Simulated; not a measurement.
# C3H7AlS at 8 levels of theory: results, times and hardware

C3H7AlS has 12 atoms, and is taken here as neutral and with spin multiplicity 1. A run at the CCSD(T)/def2-TZVPP level (275 basis functions) finished in 2.9 min, on 4 threads of an Arm Neoverse V1. Every run below took under five minutes.

Neighbour distances include: Al–S 2.23 Å, C–S 1.77 Å, Al–C 2.25 Å, C–C 1.35 to 1.49 Å. Single points, run with an electronic-structure code. Each one ran with 4 threads of an Arm Neoverse V1.

| Method | Basis | Energy (hartree) | Correlation energy (hartree) | HOMO–LUMO gap (eV) | Dipole (D) | Wall time | Notes |
| --- | --- | --- | --- | --- | --- | --- | --- |
| PBE-D4 | def2-TZVPP (275 functions) | −758.75287 | – | 3.58 | 2.40 | 3.2 s | also forces |
| r²SCAN-D4 | def2-TZVPP (275 functions) | −759.09344 | – | 4.01 | 2.51 | 6.5 s | also forces |
| B3LYP-D4 | def2-TZVPP (275 functions) | −759.28114 | – | 5.26 | 2.43 | 6.5 s | also forces |
| PBE0-D4 | def2-TZVPP (275 functions) | −758.82614 | – | 5.69 | – | 4.0 s |  |
| ωB97X-V | def2-TZVPP (275 functions) | −759.08362 | – | 10.12 | – | 10 s |  |
| B2PLYP | def2-TZVPP (275 functions) | −758.85911 | – | – | – | 7.0 s | 13 frozen orbitals |
| MP2 | def2-QZVPP (521 functions) | −758.03137 | −0.81703 | – | – | 30 s | 13 frozen orbitals |
| CCSD(T) | def2-TZVPP (275 functions) | −758.04392 | −0.85310 | – | – | 2.9 min | 13 frozen orbitals |

At the same numerical settings on the same kind of machine, r²SCAN-D4/def2-TZVPP took about 2.0 times as long as PBE-D4/def2-TZVPP, and B3LYP-D4/def2-TZVPP about 2.0 times. No ratio to PBE-D4/def2-TZVPP is drawn for the other higher levels, since the runs differ in settings.

The CCSD(T)/def2-TZVPP run was launched with `dft run in.yaml --threads 4 --pin off --events-out ev --progress --plain --max-ram 10444MiB`.

Times are wall-clock times, each measured once on a host shared with other jobs, which makes it rough. The times of the program are those of a development build of December 2026. Unless noted, its times include a search for a lower state from other starts. The results hold for the settings shown, and need not be converged.
